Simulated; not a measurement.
Timings for C5H5F2O: HF and r²SCAN

C5H5F2O (SMILES COc1c(CF)[c+]1F) has 13 atoms, and is taken here with a charge of +1 and with spin multiplicity 1. A run at the r²SCAN-D4/def2-SVP level (137 basis functions) finished in 1.9 s, on 4 threads of an Arm Neoverse V1. Every run below took under ten seconds.

Neighbour distances: C–F 1.28 to 1.35 Å, C–O 1.25 to 1.44 Å, C–C 1.37 to 1.46 Å, C–H 1.09 to 1.10 Å. Single points, computed with an electronic-structure code. Hardware for each run: 4 threads of an Arm Neoverse V1.

Method     Basis                     Energy (hartree)  Wall time  Notes
r²SCAN-D4  def2-SVP (137 functions)  −467.46733        1.9 s      no search from other starts
HF         STO-3G (45 functions)     −459.55369        0.18 s

No cost ratio is given, since the runs differ in settings.

The r²SCAN-D4/def2-SVP run was launched with:
    dft run input.yaml --threads 4 --pin off --max-ram 7830MiB --events-out events.jsonl --progress --plain --runs-dir runs

Each time is the wall time of a single run on a host shared with other jobs, which makes it rough. The program was a development build of December 2026, and later builds may differ in speed. Unless noted, its times include a search for a lower state from other starts. The results hold for the settings shown, and need not be converged.
